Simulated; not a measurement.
# W12S23: results and run times by method

The system is a supercell of composition W12S23. A relaxation of the atoms at the r²SCAN level (35 atoms, 2×2×2 shifted k mesh) finished in 1.7 min, on 8 threads of an AMD EPYC 7R43 (Zen 3).

Starting cell: 35 atoms, edges of 6.363, 8.418 and 13.067 Å, angles of 90°, 90° and 100.9°, 19.64 Å³ per atom. Relaxation of the atoms, computed with an electronic-structure code. Further output: fields on a grid. Settings: plane waves to 500 eV with PAW; a 2×2×2 shifted k mesh; no spin polarisation. r²SCAN took 1.7 min on 8 threads of an AMD EPYC 7R43 (Zen 3). Result: gap 1.23 eV.

Another structure of this composition, at the start: 35 atoms, edges of 6.366, 6.366 and 28.709 Å, angles of 86.8°, 83.6° and 60°, 28.61 Å³ per atom. Relaxation of the atoms, run with an electronic-structure code. Further output: populations. Settings: plane waves to 420 eV with PAW; a 2×2×2 k mesh; spin-polarised. PBE took 5.1 min on 4 threads of an Intel Xeon 6975P-C (Granite Rapids). Result: gap 0.84 eV.

The r²SCAN run was launched with `dft run input.yaml --threads 8 --pin off --max-ram 20480MiB --backend cpu --events-out ev --progress --plain --runs-dir out`.

Each time is the wall time of a single run on a host shared with other jobs, which makes it rough. The times of the program are those of a development build of December 2026. With spin, its times can include a search for a lower state. Gaps lie between the cell's highest filled and lowest empty level on the k mesh. Some runs may not have reached the lowest state. Results belong to these settings; their convergence is not shown here.
